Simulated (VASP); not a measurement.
# Timings for YF: PBE and r²SCAN

The system is a crystal of composition YF. A run at the r²SCAN level (2 atoms, 11×11×11 k mesh) took 4.8 min in VASP, with 1 MPI rank on an AMD EPYC (Zen 3). Every run below took under five minutes.

Cell: 2 atoms, space group Fm-3m, edges of 3.728 Å, angles of 60°, 18.33 Å³ per atom. Single points, run with VASP 6.6.1. Settings: no spin polarisation.

| Method | Basis | k mesh | Gap (eV) | Pressure (GPa) | Wall time | Hardware | Notes |
| --- | --- | --- | --- | --- | --- | --- | --- |
| PBE | PAW (F, Y_sv), 600 eV | 6×6×6 | none | −2.7 | 14 s | 1 MPI rank, Intel Xeon Platinum 8559C (Emerald Rapids) |  |
| r²SCAN | PAW (F, Y_sv), 660 eV | 11×11×11 | none | −5.0 | 4.8 min | 1 MPI rank, AMD EPYC (Zen 3) | also fields on a grid |

No cost ratio is given, since the runs differ in hardware and settings. The time of r²SCAN includes a first step with PBE, which took 53 s.

Each step of the r²SCAN run was launched with `mpirun -np 1 vasp_std > vasp.out`.

Times are wall-clock times, each measured once on a shared host, where other jobs can slow it. Results belong to these settings; their convergence is not shown here.
